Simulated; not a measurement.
# What r²SCAN and CCSD(T) cost for C2HBSi

C2HBSi (SMILES C1=C2[Si]B12) has 5 atoms, and is taken here as neutral and with spin multiplicity 1. A run at the CCSD(T)/def2-TZVPP level (149 basis functions) finished in 43 s, on 1 thread of an Intel Xeon at 2.5 GHz (Skylake/Cascade Lake).

Neighbour distances include: Si–C 1.87 Å, B–Si 1.96 Å, C–C 1.36 Å, B–C 1.46 to 1.66 Å. Single points, run with an electronic-structure code. Each run used 1 thread of an Intel Xeon at 2.5 GHz (Skylake/Cascade Lake).
- PBE0 (def2-TZVPD, 163 functions; also forces): 11 s; energy −390.77342 hartree, HOMO–LUMO gap 2.54 eV, dipole 0.43 D
- CCSD(T) (def2-TZVPP, 149 functions; 8 frozen orbitals): 43 s; energy −390.33838 hartree, correlation energy −0.53443 hartree

No ratio is drawn from the two times, since the runs differ in settings.

Another geometry was used too. Neighbour distances include: Si–C 1.95 Å, B–Si 1.94 Å, C–C 1.36 Å, B–C 1.47 to 1.82 Å. Single point, run with an electronic-structure code. Settings: def2-SVP (65 functions); no search from other starts. r²SCAN-D4 took 2.3 s on 1 thread of an Intel Xeon at 2.5 GHz (Skylake/Cascade Lake). Result: energy −390.71637 hartree.

The CCSD(T)/def2-TZVPP run was launched with `dft run input.yaml --threads 1 --pin off --max-ram 2610MiB --events-out events.jsonl --progress --plain --runs-dir runs`.

Each time is the wall time of a single run on a host shared with other jobs, which makes it rough. The program was a development build of December 2026, and later builds may differ in speed. Unless noted, its times include a search for a lower state from other starts. Results belong to these settings; their convergence is not shown here.
